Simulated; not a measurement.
# Sb2H3F: results and run times by method

Sb2H3F (SMILES [F][SbH][SbH2]) has 6 atoms, and is taken here as neutral and with spin multiplicity 1. A run at the CCSD(T)/def2-TZVPP level (173 basis functions) needed 2.3 min, on 2 threads of an Arm Neoverse V1. Every run below took under five minutes.

Neighbour distances: Sb–Sb 2.84 Å, Sb–F 1.93 Å, Sb–H 1.70 to 1.72 Å. Single points, run with an electronic-structure code. Settings: core potential. Each one ran with 2 threads of an Arm Neoverse V1.

| Method | Basis | Energy (hartree) | Correlation energy (hartree) | HOMO–LUMO gap (eV) | Dipole (D) | Wall time | Notes |
| --- | --- | --- | --- | --- | --- | --- | --- |
| LDA | def2-TZVPP (173 functions) | −580.83376 | – | 3.53 | – | 1.4 s |  |
| BLYP-D4 | def2-TZVPP (173 functions) | −582.12827 | – | 3.53 | – | 2.4 s |  |
| B97M-V | def2-TZVPP (173 functions) | −582.18494 | – | 3.91 | – | 11 s |  |
| r²SCAN-D4 | def2-TZVPP (173 functions) | −582.37096 | – | 4.05 | 2.41 | 6.0 s | also forces |
| BHLYP-D4 | def2-TZVPP (173 functions) | −582.05703 | – | 6.91 | – | 4.3 s |  |
| HSE06-D4 | def2-TZVPP (173 functions) | −582.13340 | – | 4.57 | – | 3.8 s |  |
| PBE0-D4 | def2-TZVPP (173 functions) | −582.14142 | – | 5.32 | – | 3.5 s |  |
| PBE-QIDH | def2-TZVPP (173 functions) | −581.72105 | – | – | – | 7.0 s | 9 frozen orbitals |
| MP2 | def2-QZVPP (311 functions) | −581.24044 | −1.46115 | – | – | 16 s | 9 frozen orbitals |
| RPA@PBE | def2-TZVPP (173 functions) | −581.09338 | −1.37931 | – | – | 6.5 s | 9 frozen orbitals |
| CCSD(T) | def2-TZVPP (173 functions) | −580.75184 | −0.98293 | – | – | 2.3 min | 9 frozen orbitals |

On like hardware and at like settings, PBE-QIDH/def2-TZVPP took about 5.0 times as long as LDA/def2-TZVPP, RPA@PBE/def2-TZVPP about 4.6 times and CCSD(T)/def2-TZVPP about 96 times. No ratio to LDA/def2-TZVPP is drawn for r²SCAN-D4/def2-TZVPP or MP2/def2-QZVPP, since the runs differ in settings.

The CCSD(T)/def2-TZVPP run was launched with `dft run in.yaml --threads 2 --pin off --events-out ev --progress --plain --max-ram 4352MiB`.

Each time is the wall time of a single run on a shared host, where other jobs can slow it. The program was a development build of December 2026, and later builds may differ in speed. Unless noted, its times include a search for a lower state from other starts. The results hold for the settings shown, and need not be converged.
